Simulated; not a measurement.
The cost of calculations on C3H6AlF

C3H6AlF (SMILES C=[CH][Al]([CH3])[F]) has 11 atoms, and is taken here as neutral and with spin multiplicity 1. A run at the CCSD(T)/def2-TZVPP level (250 basis functions) needed 1.9 min, on 4 threads of an Arm Neoverse V2. Every run below took under five minutes.

Neighbour distances: Al–F 1.66 Å, Al–C 1.93 to 1.94 Å, C–C 1.34 Å, C–H 1.09 Å. Single points, computed with an electronic-structure code. Each run used 4 threads of an Arm Neoverse V2.

Method      Basis                       Energy (hartree)  Correlation energy (hartree)  HOMO–LUMO gap (eV)  Dipole (D)  Wall time  Notes
LDA         def2-TZVPP (250 functions)  −457.55221        –                             4.52                –           1.1 s
BLYP-D4     def2-TZVPP (250 functions)  −460.31889        –                             4.68                –           1.8 s
B97M-V      def2-TZVPP (250 functions)  −460.27666        –                             5.22                –           7.5 s
r²SCAN-D4   def2-TZVPP (250 functions)  −460.22578        –                             5.15                2.00        4.0 s      also forces
HSE06-D4    def2-TZVPP (250 functions)  −459.99376        –                             6.09                –           2.5 s
PBE0-D4     def2-TZVPP (250 functions)  −460.01161        –                             6.87                –           2.3 s
r²SCANh-D4  def2-TZVPP (250 functions)  −460.21372        –                             5.97                –           4.3 s
B2PLYP      def2-TZVPP (250 functions)  −460.08959        –                             –                   –           4.3 s      9 frozen orbitals
MP2         def2-QZVPP (478 functions)  −459.52990        −0.88897                      –                   –           18 s       9 frozen orbitals
RPA@PBE     def2-TZVPP (250 functions)  −459.92132        −1.34990                      –                   –           4.9 s      9 frozen orbitals
CCSD(T)     def2-TZVPP (250 functions)  −459.52021        −0.89680                      –                   –           1.9 min    9 frozen orbitals

On like hardware and at like settings, B2PLYP/def2-TZVPP took about 3.9 times as long as LDA/def2-TZVPP, RPA@PBE/def2-TZVPP about 4.4 times and CCSD(T)/def2-TZVPP about 100 times. No ratio to LDA/def2-TZVPP is drawn for r²SCAN-D4/def2-TZVPP or MP2/def2-QZVPP, since the runs differ in settings.

The CCSD(T)/def2-TZVPP run was launched with:
    dft run in.yaml --threads 4 --pin off --events-out ev --progress --plain --max-ram 10444MiB

Times are wall-clock times, each measured once on a shared host, where other jobs can slow it. The times of the program are those of a development build of December 2026. Unless noted, its times include a search for a lower state from other starts. Results belong to these settings; their convergence is not shown here.
